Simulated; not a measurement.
# GaBHOF: results and run times by method

GaBHOF (SMILES FB[O][Ga]) has 5 atoms, and is taken here as neutral and with spin multiplicity 3, which need not be its ground state. A run at the PBE0/def2-TZVPD level (180 basis functions) took 33 s, on 1 thread of an Arm Neoverse V1. Every run below took under a minute.

Neighbour distances: Ga–O 1.82 Å, B–F 1.34 Å, B–O 1.34 Å, B–H 1.21 Å. Single point, run with an electronic-structure code. Settings: def2-TZVPD (180 functions); unrestricted. PBE0 took 33 s on 1 thread of an Arm Neoverse V1. Result: energy −2125.00196 hartree.

Another geometry was used too. Neighbour distances: Ga–O 1.79 Å, B–F 1.34 Å, B–O 1.32 Å, B–H 1.18 Å. Single point, run with an electronic-structure code. Settings: def2-SVP (79 functions); unrestricted; no search from other starts. r²SCAN-D4 took 4.5 s on 1 thread of an Arm Neoverse V1. Result: energy −2124.87543 hartree.

The PBE0/def2-TZVPD run was launched with `dft run input.yaml --threads 1 --pin off --max-ram 2610MiB --events-out events.jsonl --progress --plain --runs-dir runs`.

Each time is the wall time of a single run on a host shared with other jobs, which makes it rough. The times of the program are those of a development build of December 2026. Unless noted, its times include a search for a lower state from other starts. Results belong to these settings; their convergence is not shown here.
